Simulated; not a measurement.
# Timings for C2H5GeNS: PBE, CCSD(T) and more

C2H5GeNS (SMILES S[CH]1N=[CH][GeH2]1) has 10 atoms, and is taken here as neutral and with spin multiplicity 1. A run at the CCSD(T)/def2-TZVPP level (253 basis functions) took 3.7 min, on 4 threads of an Arm Neoverse V1.

Neighbour distances include: Ge–C 1.97 to 2.01 Å, C–S 1.81 Å, C–N 1.28 to 1.47 Å, Ge–H 1.54 Å. Single points, run with an electronic-structure code. Each one ran with 4 threads of an Arm Neoverse V1.

| Method | Basis | Energy (hartree) | Correlation energy (hartree) | HOMO–LUMO gap (eV) | Dipole (D) | Wall time | Notes |
| --- | --- | --- | --- | --- | --- | --- | --- |
| PBE-D4 | def2-TZVPP (253 functions) | −2608.51637 | – | 3.32 | 2.51 | 2.7 s | also forces |
| r²SCAN-D4 | def2-TZVPP (253 functions) | −2609.04609 | – | 3.72 | 2.67 | 5.5 s | also forces |
| B3LYP-D4 | def2-TZVPP (253 functions) | −2609.23812 | – | 5.12 | 2.73 | 6.0 s | also forces |
| PBE0-D4 | def2-TZVPP (253 functions) | −2608.60766 | – | 5.57 | – | 3.7 s |  |
| ωB97X-V | def2-TZVPP (253 functions) | −2608.86888 | – | 10.17 | – | 9.0 s |  |
| B2PLYP | def2-TZVPP (253 functions) | −2608.54880 | – | – | – | 7.0 s | 17 frozen orbitals |
| MP2 | def2-QZVPP (480 functions) | −2607.30428 | −1.26723 | – | – | 38 s | 17 frozen orbitals |
| CCSD(T) | def2-TZVPP (253 functions) | −2607.01333 | −1.03535 | – | – | 3.7 min | 17 frozen orbitals |

At the same numerical settings on the same kind of machine, r²SCAN-D4/def2-TZVPP took about 2.0 times as long as PBE-D4/def2-TZVPP, and B3LYP-D4/def2-TZVPP about 2.2 times. No ratio to PBE-D4/def2-TZVPP is drawn for the other higher levels, since the runs differ in settings.

The CCSD(T)/def2-TZVPP run was launched with `dft run in.yaml --threads 4 --pin off --events-out ev --progress --plain --max-ram 10444MiB`.

Times are wall-clock times, each measured once on a shared host, where other jobs can slow it. The program was a development build of December 2026, and later builds may differ in speed. Unless noted, its times include a search for a lower state from other starts. The results hold for the settings shown, and need not be converged.
